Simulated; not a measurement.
# The cost of calculations on CuBN2H

CuBN2H has 5 atoms, and is taken here as neutral and with spin multiplicity 2. A run at the r²SCAN-D4/def2-SVP level (78 basis functions) took 6.6 s, on 1 thread of an Arm Neoverse V1. Every run below took under a minute.

Neighbour distances: Cu–N 1.75 Å, N–N 1.25 Å, B–N 1.26 Å, B–H 1.14 Å. Single points, computed with an electronic-structure code. Settings: unrestricted. Each run used 1 thread of an Arm Neoverse V1.
- r²SCAN-D4 (def2-SVP, 78 functions; no search from other starts): 6.6 s; energy −1774.95480 hartree
- HF (STO-3G, 34 functions): 9.9 s; energy −1752.91151 hartree

No ratio is drawn from the two times, since the runs differ in settings. ⟨S²⟩ of the unrestricted determinant reaches 2.13, against 0.75 for a pure spin state.

The r²SCAN-D4/def2-SVP run was launched with `dft run input.yaml --threads 1 --pin off --max-ram 2610MiB --events-out events.jsonl --progress --plain --runs-dir runs`.

Each time is the wall time of a single run on a shared host, where other jobs can slow it. The times of the program are those of a development build of December 2026. Unless noted, its times include a search for a lower state from other starts. The results hold for the settings shown, and need not be converged.
